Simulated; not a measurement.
# What PBE and CCSD(T) cost for Al2H4Se

Al2H4Se has 7 atoms, and is taken here as neutral and with spin multiplicity 1. A run at the CCSD(T)/def2-TZVPP level (188 basis functions) took 54 s, on 2 threads of an Arm Neoverse V1. Every run below took under a minute.

Neighbour distances: Al–Se 2.55 to 2.56 Å, Al–Al 2.31 Å, Se–H 1.47 Å, Al–H 1.58 to 1.80 Å. Single points, computed with an electronic-structure code. Settings: def2-TZVPP (188 functions). Hardware for each run: 2 threads of an Arm Neoverse V1.
- PBE-D4: 2.6 s; energy −2888.19734 hartree
- r²SCAN-D4: 6.5 s; energy −2888.76693 hartree
- B3LYP-D4: 3.7 s; energy −2888.92223 hartree
- PBE0-D4: 4.0 s; energy −2888.32189 hartree, HOMO–LUMO gap 4.47 eV
- ωB97M-V: 14 s; energy −2888.64633 hartree
- CCSD(T) (19 frozen orbitals): 54 s; energy −2886.51587 hartree, correlation energy −0.50268 hartree

With matching settings and hardware, r²SCAN-D4 took about 2.5 times as long as PBE-D4, ωB97M-V about 5.2 times and CCSD(T) about 21 times.

The CCSD(T) run was launched with `dft run in.yaml --threads 2 --pin off --events-out ev --progress --plain --max-ram 4352MiB`.

Each time is the wall time of a single run on a host shared with other jobs, which makes it rough. The program was a development build of December 2026, and later builds may differ in speed. Unless noted, its times include a search for a lower state from other starts. The results hold for the settings shown, and need not be converged.
